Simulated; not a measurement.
# How long does r²SCAN take for AlSi2H5?

AlSi2H5 has 8 atoms, and is taken here as neutral and with spin multiplicity 1. A run at the r²SCAN-D4/def2-SVP level (79 basis functions) took 3.9 s, on 1 thread of an Intel Xeon at 2.5 GHz (Skylake/Cascade Lake). Every run below took under ten seconds.

Neighbour distances: Al–Si 2.37 to 2.53 Å, Si–H 1.52 to 1.55 Å, Al–H 1.68 to 1.71 Å. Single points, computed with an electronic-structure code. Hardware for each run: 1 thread of an Intel Xeon at 2.5 GHz (Skylake/Cascade Lake).

| Method | Basis | Energy (hartree) | Wall time | Notes |
| --- | --- | --- | --- | --- |
| r²SCAN-D4 | def2-SVP (79 functions) | −823.92220 | 3.9 s | no search from other starts |
| HF | STO-3G (32 functions) | −812.87186 | 0.56 s |  |

No cost ratio is given, since the runs differ in settings.

The r²SCAN-D4/def2-SVP run was launched with `dft run input.yaml --threads 1 --pin off --max-ram 2610MiB --events-out events.jsonl --progress --plain --runs-dir runs`.

Times are wall-clock times, each measured once on a host shared with other jobs, which makes it rough. The times of the program are those of a development build of December 2026. Unless noted, its times include a search for a lower state from other starts. Results belong to these settings; their convergence is not shown here.
